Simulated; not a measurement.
Timings for C3H3F3S: PBE, CCSD(T) and more

C3H3F3S (SMILES C=CSC(F)(F)F) has 10 atoms, and is taken here as neutral and with spin multiplicity 1. A run at the CCSD(T)/def2-TZVPP level (270 basis functions) took 14 s, on one NVIDIA H100 GPU and 2 threads of an AMD EPYC 7R13 (Zen 3). Every run below took under a minute.

Neighbour distances: C–S 1.75 to 1.81 Å, C–F 1.33 Å, C–C 1.33 Å, C–H 1.08 to 1.09 Å. Single points, computed with an electronic-structure code.

Method     Basis                       Energy (hartree)  Correlation energy (hartree)  HOMO–LUMO gap (eV)  Dipole (D)  Wall time  Hardware                                            Notes
PBE-D4     def2-TZVPP (270 functions)  −813.42390        –                             4.61                1.50        9.6 s      2 threads, AMD EPYC 7R13 (Zen 3)                    also forces
r²SCAN-D4  def2-TZVPP (270 functions)  −813.80087        –                             5.02                1.61        12 s       2 threads, AMD EPYC 7R13 (Zen 3)                    also forces
B3LYP-D4   def2-TZVPP (270 functions)  −814.04163        –                             6.26                1.72        12 s       2 threads, AMD EPYC 7R13 (Zen 3)                    also forces
PBE0-D4    def2-TZVPP (270 functions)  −813.45825        –                             6.70                –           8.5 s      2 threads, AMD EPYC 7R13 (Zen 3)
ωB97M-V    def2-TZVPP (270 functions)  −813.87768        –                             10.94               1.78        23 s       2 threads, AMD EPYC 7R13 (Zen 3)                    also forces
B2PLYP     def2-TZVPP (270 functions)  −813.62351        –                             –                   –           15 s       2 threads, AMD EPYC 7R13 (Zen 3)                    11 frozen orbitals
MP2        def2-QZVPP (502 functions)  −812.90003        −1.51343                      –                   –           11 s       1 × NVIDIA H100 + 2 threads, AMD EPYC 7R13 (Zen 3)  11 frozen orbitals
CCSD(T)    def2-TZVPP (270 functions)  −812.83742        −1.47983                      –                   –           14 s       1 × NVIDIA H100 + 2 threads, AMD EPYC 7R13 (Zen 3)  11 frozen orbitals

No ratio to PBE-D4/def2-TZVPP is drawn for the higher levels, because of different hardware or settings or possibly different loads on the hosts. A busy host probably lengthened the runs of PBE-D4/def2-TZVPP, MP2/def2-QZVPP and CCSD(T)/def2-TZVPP.

Neighbour distances at the start: C–S 1.76 to 1.83 Å, C–F 1.33 Å, C–C 1.32 Å, C–H 1.08 Å. Geometry optimisation, run with an electronic-structure code. Settings: def2-TZVP (241 functions). PBE0-D4 took 23 s on one NVIDIA H100 GPU and 2 threads of an AMD EPYC 7R13 (Zen 3). Result: energy −813.45707 hartree, dipole 1.73 D.

A busy host probably lengthened the run of PBE0-D4.

The CCSD(T)/def2-TZVPP run was launched with:
    dft run in.yaml --threads 2 --pin off --events-out ev --progress --plain --max-ram 32768MiB --backend cuda --devices 0, --max-vram 18GiB

Each time is the wall time of a single run on a host shared with other jobs, which makes it rough. Other jobs may have used the GPU too. The program was a development build of December 2026, and later builds may differ in speed. Unless noted, its times include a search for a lower state from other starts. The results hold for the settings shown, and need not be converged.
